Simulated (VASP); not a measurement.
# How long does r²SCAN take for Cl?

The system is a crystal of composition Cl. A relaxation of cell and atoms at the r²SCAN level (1 atom, 9×9×9 k mesh) needed 24 s in VASP, with 1 MPI rank on an Intel Xeon 6975P-C (Granite Rapids).

Starting cell: 1 atom, space group Fm-3m, edges of 3.161 Å, angles of 60°, 22.33 Å³ per atom. Relaxations of cell and atoms, computed with VASP 6.6.1. Settings: no spin polarisation.

| Method | Basis | k mesh | Relaxed volume (Å³/atom) | Gap (eV) | Wall time | Hardware |
| --- | --- | --- | --- | --- | --- | --- |
| PBE | PAW (Cl), 500 eV | 18×18×18 | 21.20 | none | 32 s | 1 MPI rank, AMD EPYC (Zen 5) |
| r²SCAN | PAW (Cl), 550 eV | 9×9×9 | 20.67 | none | 24 s | 1 MPI rank, Intel Xeon 6975P-C (Granite Rapids) |

No ratio is drawn from the two times, since the runs differ in hardware and settings. The time of r²SCAN includes a first relaxation with PBE, which took 4.0 s.

Each step of the r²SCAN run was launched with `mpirun -np 1 vasp_std > vasp.out`.

Each time is the wall time of a single run on a shared host, where other jobs can slow it. Results belong to these settings; their convergence is not shown here.
